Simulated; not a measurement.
# What PBE and CCSD(T) cost for MgAlH3Se

MgAlH3Se has 6 atoms, and is taken here as neutral and with spin multiplicity 1. A run at the CCSD(T)/def2-TZVPP level (164 basis functions) took 58 s, on 2 threads of an Arm Neoverse V2.

Neighbour distances: Al–Se 2.88 Å, Mg–Al 2.83 Å, Se–H 1.47 Å, Al–H 1.71 Å. Single points, computed with an electronic-structure code. Settings: def2-TZVPP (164 functions). Hardware for each run: 2 threads of an Arm Neoverse V2.

| Method | Energy (hartree) | Correlation energy (hartree) | HOMO–LUMO gap (eV) | Wall time | Notes |
| --- | --- | --- | --- | --- | --- |
| PBE-D4 | −2845.20313 | – | – | 2.0 s |  |
| r²SCAN-D4 | −2845.74428 | – | – | 4.9 s |  |
| B3LYP-D4 | −2845.91280 | – | – | 2.5 s |  |
| PBE0-D4 | −2845.31692 | – | 3.27 | 3.0 s |  |
| ωB97M-V | −2845.64538 | – | – | 13 s |  |
| CCSD(T) | −2843.68210 | −0.62170 | – | 58 s | 15 frozen orbitals |

At the same numerical settings on the same kind of machine, r²SCAN-D4 took about 2.4 times as long as PBE-D4, ωB97M-V about 6.1 times and CCSD(T) about 28 times.

The CCSD(T) run was launched with `dft run in.yaml --threads 2 --pin off --events-out ev --progress --plain --max-ram 4352MiB`.

Times are wall-clock times, each measured once on a shared host, where other jobs can slow it. The program was a development build of December 2026, and later builds may differ in speed. Unless noted, its times include a search for a lower state from other starts. The results hold for the settings shown, and need not be converged.
